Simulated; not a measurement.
# How long does CCSD(T) take for BSiHCl2?

BSiHCl2 (SMILES ClB[Si]Cl) has 5 atoms, and is taken here as neutral and with spin multiplicity 1. A run at the CCSD(T)/def2-TZVP level (148 basis functions) needed 15 s, on 2 threads of an Intel Xeon Platinum 8259CL (Cascade Lake). Every run below took under a minute.

Neighbour distances: Si–Cl 2.14 Å, B–Cl 1.77 Å, B–Si 2.05 Å, B–H 1.19 Å. Single points, run with an electronic-structure code. Each one ran with 2 threads of an Intel Xeon Platinum 8259CL (Cascade Lake).
- PBE0 (def2-TZVPD, 181 functions; also forces): 4.8 s; energy −1234.94189 hartree, HOMO–LUMO gap 3.57 eV, dipole 1.30 D
- CCSD(T) (def2-TZVP, 148 functions; 16 frozen orbitals): 15 s; energy −1233.89844 hartree, correlation energy −0.63802 hartree

No ratio is drawn from the two times, since the runs differ in settings.

Another geometry was used too. Neighbour distances: Si–Cl 2.05 Å, B–Cl 1.75 Å, B–Si 1.90 Å, B–H 1.18 Å. Single point, run with an electronic-structure code. Settings: def2-SVP (73 functions); no search from other starts. r²SCAN-D4 took 1.4 s on 2 threads of an Intel Xeon Platinum 8259CL (Cascade Lake). Result: energy −1234.83757 hartree, HOMO–LUMO gap 1.73 eV.

The CCSD(T)/def2-TZVP run was launched with `dft run input.yaml --threads 2 --pin off --max-ram 4350MiB --events-out events.jsonl --progress --plain --runs-dir runs`.

Each time is the wall time of a single run on a shared host, where other jobs can slow it. The program was a development build of December 2026, and later builds may differ in speed. Unless noted, its times include a search for a lower state from other starts. The results hold for the settings shown, and need not be converged.
